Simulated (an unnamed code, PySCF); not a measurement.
# How long does CCSD(T) take for C6H6OS?

C6H6OS (SMILES Oc1ccc(S)cc1) has 14 atoms, and is taken here as neutral and with spin multiplicity 1. A run at the CCSD(T)/def2-SVP level (146 basis functions) took 1.9 min in the unnamed code, on 2 threads of an Arm Neoverse N1.

Neighbour distances include: C–S 1.78 Å, C–O 1.35 Å, C–C 1.39 to 1.40 Å, S–H 1.35 Å. NMR calculations, run with PySCF 2.14.0 (with in-house routines). Settings: pcSseg-1 (173 functions); density fitting. Each run used 1 thread of an Intel Xeon at 2.5 GHz.

| Method | Mean C shielding (ppm) | Mean H shielding (ppm) | HOMO–LUMO gap (eV) | Notes |
| --- | --- | --- | --- | --- |
| LDA | 44.7 | 24.99 | 3.61 |  |
| PBE0 | 50.8 | 25.04 | 5.66 | continuum solvent, chloroform; also field gradients and fields on a grid |

Another geometry was used too. Neighbour distances include: C–S 1.79 Å, C–O 1.36 Å, C–C 1.39 to 1.41 Å, S–H 1.35 Å. Single points, computed with the unnamed code. Each one ran with 2 threads of an Arm Neoverse N1.

| Method | Basis | Energy (hartree) | Correlation energy (hartree) | Wall time | Notes |
| --- | --- | --- | --- | --- | --- |
| MP2 | def2-TZVPP (343 functions) | −704.57272 | −1.35851 | 43 s | 12 frozen orbitals |
| CCSD(T) | def2-SVP (146 functions) | −703.92286 | −1.19053 | 1.9 min | 12 frozen orbitals |

No ratio is drawn from the two times, since the runs differ in settings.

Another geometry was used too. Neighbour distances include: C–S 1.77 Å, C–O 1.36 Å, C–C 1.38 to 1.39 Å, S–H 1.33 Å. Single point, computed with the unnamed code. Settings: def2-SVP (146 functions); no search from other starts. r²SCAN-D4 took 6.9 s on 2 threads of an Intel Xeon at 2.5 GHz (Skylake/Cascade Lake). Result: energy −705.11497 hartree, HOMO–LUMO gap 3.94 eV.

The CCSD(T)/def2-SVP run was launched with `dft run input.yaml --threads 2 --pin off --max-ram 5220MiB --events-out events.jsonl --progress --plain --runs-dir runs`.

Each time is the wall time of a single run on a shared host, where other jobs can slow it. The times of the unnamed code are those of a development build of December 2026. Unless noted, its times include a search for a lower state from other starts. Results belong to these settings; their convergence is not shown here.
